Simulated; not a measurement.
# What PBE and CCSD(T) cost for Pt2Au

Pt2Au has 3 atoms, and is taken here as neutral and with spin multiplicity 2. A run at the CCSD(T)/def2-TZVP level (120 basis functions) needed 72 s, on 4 threads of an Arm Neoverse V2, building on an earlier run.

Neighbour distances: Pt–Au 2.59 Å, Pt–Pt 2.49 Å. Single points, run with an electronic-structure code. Settings: def2-TZVP (120 functions); unrestricted; core potential; started from an earlier run. Each run used 4 threads of an Arm Neoverse V2.

| Method | Energy (hartree) | Correlation energy (hartree) | Dipole (D) | Wall time | Notes |
| --- | --- | --- | --- | --- | --- |
| BLYP-D4 | −374.40008 | – | – | 12 s | no search from other starts |
| PBE-D4 | −374.56386 | – | 0.55 | 16 s | no search from other starts; also forces |
| r²SCAN-D4 | −374.57701 | – | – | 28 s | no search from other starts |
| HF | −371.61839 | – | – | 1.9 s | no search from other starts |
| HSE06-D4 | −374.39302 | – | – | 5.5 s | no search from other starts |
| PBE0-D4 | −374.39349 | – | – | 12 s |  |
| r²SCANh-D4 | −374.49603 | – | – | 21 s | no search from other starts |
| PBE-QIDH | −373.82701 | – | – | 7.0 s | no frozen orbitals; no search from other starts |
| RPA@PBE | −373.19970 | −1.68435 | – | 9.0 s | no frozen orbitals; no search from other starts |
| CCSD(T) | −372.83877 | −1.22038 | – | 72 s | no frozen orbitals; no search from other starts |

No ratio to PBE-D4 is drawn for the higher levels, since the runs differ in settings. ⟨S²⟩ of the unrestricted determinant reaches 1.08, against 0.75 for a pure spin state.

The CCSD(T) run was launched with `dft run in.yaml --threads 4 --pin off --events-out ev --progress --plain --max-ram 3916MiB`.

Times are wall-clock times, each measured once on a host shared with other jobs, which makes it rough. The program was a development build of December 2026, and later builds may differ in speed. Unless noted, its times include a search for a lower state from other starts. Results belong to these settings; their convergence is not shown here.
